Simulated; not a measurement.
# Timings for C6H3Cl3: HF and r²SCAN

C6H3Cl3 (SMILES C#CC#CCC(Cl)(Cl)Cl) has 12 atoms, and is taken here as neutral and with spin multiplicity 1. A run at the r²SCAN-D4/def2-SVP level (153 basis functions) took 2.2 s, on 4 threads of an Arm Neoverse V1. Every run below took under ten seconds.

Neighbour distances: C–Cl 1.78 Å, C–C 1.20 to 1.52 Å, C–H 1.05 to 1.09 Å. Single points, computed with an electronic-structure code. Hardware for each run: 4 threads of an Arm Neoverse V1.

| Method | Basis | Energy (hartree) | Wall time | Notes |
| --- | --- | --- | --- | --- |
| r²SCAN-D4 | def2-SVP (153 functions) | −1610.07527 | 2.2 s | no search from other starts |
| HF | STO-3G (60 functions) | −1589.72913 | 0.28 s |  |

No cost ratio is given, since the runs differ in settings.

The r²SCAN-D4/def2-SVP run was launched with `dft run input.yaml --threads 4 --pin off --max-ram 7830MiB --events-out events.jsonl --progress --plain --runs-dir runs`.

Times are wall-clock times, each measured once on a shared host, where other jobs can slow it. The program was a development build of December 2026, and later builds may differ in speed. Unless noted, its times include a search for a lower state from other starts. Results belong to these settings; their convergence is not shown here.
